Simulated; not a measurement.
# The cost of calculations on Mo16H

The system is a slab of composition Mo16H. A run at the r²SCAN level (17 atoms, 5×6×1 k mesh) needed 74 s, on 4 threads of an Intel Xeon Platinum 8259CL (Cascade Lake). Every run below took under five minutes.

Cell: 17 atoms, edges of 6.300, 5.456 and 23.182 Å, angles of 90°, 90° and 54.7°. Single points with forces, computed with an electronic-structure code. Settings: a 5×6×1 k mesh; no spin polarisation.
- PBE (plane waves to 420 eV with PAW): 8.1 s on one NVIDIA H100 GPU and 2 threads of an AMD EPYC 7R13 (Zen 3); no gap, largest force 0.754 eV/Å
- revPBE-D3(BJ) (plane waves to 420 eV with PAW): 10 s on one NVIDIA H100 GPU and 2 threads of an AMD EPYC 7R13 (Zen 3); no gap, largest force 0.790 eV/Å
- r²SCAN (plane waves to 500 eV with PAW): 74 s on 4 threads of an Intel Xeon Platinum 8259CL (Cascade Lake); no gap, largest force 0.807 eV/Å
- r²SCAN (plane waves to 500 eV with PAW): 7.9 s on one NVIDIA H100 GPU and 2 threads of an AMD EPYC 7R13 (Zen 3); no gap, largest force 0.807 eV/Å

No ratio to PBE is drawn for r²SCAN (CPU) or r²SCAN (GPU), since the runs differ in hardware or settings. The forces show that the atoms are well away from equilibrium.

The r²SCAN (CPU) run was launched with `dft run input.yaml --threads 4 --pin off --max-ram 8192MiB --backend cpu --events-out ev --progress --plain --runs-dir out`.

Each time is the wall time of a single run on a host shared with other jobs, which makes it rough. Other jobs may have used the GPU too. The program was a development build of December 2026, and later builds may differ in speed. Results belong to these settings; their convergence is not shown here.
